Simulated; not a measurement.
# C4H7F3 at 2 levels of theory: results, times and hardware

C4H7F3 has 14 atoms, and is taken here with a charge of −1 and with spin multiplicity 2. A run at the B97M-V/6-31G* level (112 basis functions) needed 7.0 s, on 4 threads of an Arm Neoverse V1.

Neighbour distances: C–F 1.35 to 1.40 Å, C–C 1.51 to 1.53 Å, C–H 1.09 Å. Single point, computed with an electronic-structure code. Settings: STO-3G (42 functions); unrestricted. ωB97 took 3.9 s on 4 threads of an Arm Neoverse V1. Result: energy −449.52030 hartree.

Another geometry was used too. Neighbour distances: C–F 1.24 to 1.53 Å, C–C 1.27 to 1.63 Å, C–H 0.78 to 1.25 Å. No bond of normal length joins C4H6F3 and H, which come within 1.34 Å. The geometry need not be a minimum. Single point, computed with an electronic-structure code. Settings: 6-31G* (112 functions); unrestricted; density fitting. B97M-V took 7.0 s on 4 threads of an Arm Neoverse V1. Result: energy −455.67753 hartree.

The B97M-V/6-31G* run was launched with `dft run in.yaml --threads 4 --pin off --events-out ev --progress --plain --max-ram 11315MiB`.

Times are wall-clock times, each measured once on a shared host, where other jobs can slow it. The times of the program are those of a development build of December 2026. Unless noted, its times include a search for a lower state from other starts. The results hold for the settings shown, and need not be converged.
